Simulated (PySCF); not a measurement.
# C4H10N2: results and run times by method

C4H10N2 (SMILES C=CC(N)CN) has 16 atoms, and is taken here as neutral and with spin multiplicity 1. A run at the M06-2X/ma-def2-SVP level (158 basis functions) finished in 12 s in PySCF, on 1 thread of an Intel Xeon 6975P-C (Granite Rapids).

Neighbour distances: C–N 1.44 to 1.45 Å, C–C 1.33 to 1.53 Å, N–H 1.02 Å, C–H 1.09 to 1.11 Å. Single points, run with PySCF 2.14.0 (with in-house routines). Settings: density fitting. Each one ran with 1 thread of an Intel Xeon 6975P-C (Granite Rapids).
- HF (6-31G, 74 functions): 0.47 s; energy −266.02948 hartree, HOMO–LUMO gap 14.43 eV, dipole 2.86 D
- M06-2X (ma-def2-SVP, 158 functions): 12 s; energy −267.59209 hartree, HOMO–LUMO gap 8.43 eV, dipole 2.28 D

No ratio is drawn from the two times, since the runs differ in settings.

Times are wall-clock times, each measured once on a host shared with other jobs, which makes it rough. The results hold for the settings shown, and need not be converged.
